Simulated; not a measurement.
What PBE and PBE0 cost for Mg6O6

Mg6O6 has 12 atoms, and is taken here with a charge of +1 and with spin multiplicity 2. A run at the PBE0-D4/def2-TZVP level (378 basis functions) took 23 s, on 4 threads of an AMD EPYC 9R45 (Zen 5), building on an earlier run. Every run below took under a minute.

Neighbour distances: Mg–Mg 2.74 to 2.95 Å, Mg–O 1.88 to 2.39 Å, O–O 1.57 to 1.59 Å. Single points, computed with an electronic-structure code. Settings: def2-TZVP (378 functions); unrestricted; no search from other starts; started from an earlier run. Hardware for each run: 4 threads of an AMD EPYC 9R45 (Zen 5).

Method     Energy (hartree)  Wall time  Notes
PBE-D4     −1650.91000       7.5 s      also forces
r²SCAN-D4  −1651.73683       17 s
PBE0-D4    −1650.96998       23 s

No ratio to PBE-D4 is drawn for r²SCAN-D4 or PBE0-D4, since the runs differ in settings. ⟨S²⟩ of the unrestricted determinant reaches 0.94, against 0.75 for a pure spin state.

The PBE0-D4 run was launched with:
    dft run in.yaml --threads 4 --pin off --events-out ev --progress --plain --max-ram 6963MiB

Each time is the wall time of a single run on a host shared with other jobs, which makes it rough. The times of the program are those of a development build of December 2026. Results belong to these settings; their convergence is not shown here.
